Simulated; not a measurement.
C5H7NOSe at 2 levels of theory: results, times and hardware

C5H7NOSe (SMILES N#C[Se]C1CCCO1) has 15 atoms, and is taken here as neutral and with spin multiplicity 1. A run at the r²SCAN-D4/def2-SVP level (165 basis functions) finished in 2.4 s, on 4 threads of an Arm Neoverse V2.

Neighbour distances include: C–Se 1.81 to 2.07 Å, C–O 1.36 to 1.42 Å, C–N 1.15 Å, C–C 1.53 to 1.54 Å. Single points, computed with an electronic-structure code. Hardware for each run: 4 threads of an Arm Neoverse V2.

Method     Basis                     Energy (hartree)  Wall time  Notes
r²SCAN-D4  def2-SVP (165 functions)  −2725.51315       2.4 s      no search from other starts
HF         STO-3G (60 functions)     −2692.25351       0.28 s

No cost ratio is given, since the runs differ in settings.

The r²SCAN-D4/def2-SVP run was launched with:
    dft run input.yaml --threads 4 --pin off --max-ram 7830MiB --events-out events.jsonl --progress --plain --runs-dir runs

Times are wall-clock times, each measured once on a shared host, where other jobs can slow it. The times of the program are those of a development build of December 2026. Unless noted, its times include a search for a lower state from other starts. The results hold for the settings shown, and need not be converged.
